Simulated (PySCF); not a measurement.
# What ωB97X and PBE0 cost for B2H3OClF

B2H3OClF (SMILES BO[BH-](F)Cl) has 8 atoms, and is taken here with a charge of −1 and with spin multiplicity 1. An NMR calculation at the PBE0/pcSseg-1 level (107 basis functions) needed 5.3 s in PySCF, on 1 thread of an Arm Neoverse V1.

Neighbour distances: B–Cl 1.95 Å, B–F 1.40 Å, B–O 1.32 to 1.46 Å, B–H 1.22 to 1.23 Å. NMR calculation, computed with PySCF 2.14.0 (with in-house routines). Settings: pcSseg-1 (107 functions); density fitting. PBE0 took 5.3 s on 1 thread of an Arm Neoverse V1. Result: mean H shielding 26.41 ppm, HOMO–LUMO gap 6.94 eV.

The geometry is the same as above. Single point, run with PySCF 2.14.0 (with in-house routines). Settings: ma-def2-TZVP (199 functions); density fitting. ωB97X-D3(BJ) took 7.7 s on 1 thread of an Arm Neoverse V1. Result: energy −687.18489 hartree, HOMO–LUMO gap 9.25 eV.

Times are wall-clock times, each measured once on a shared host, where other jobs can slow it. Results belong to these settings; their convergence is not shown here.
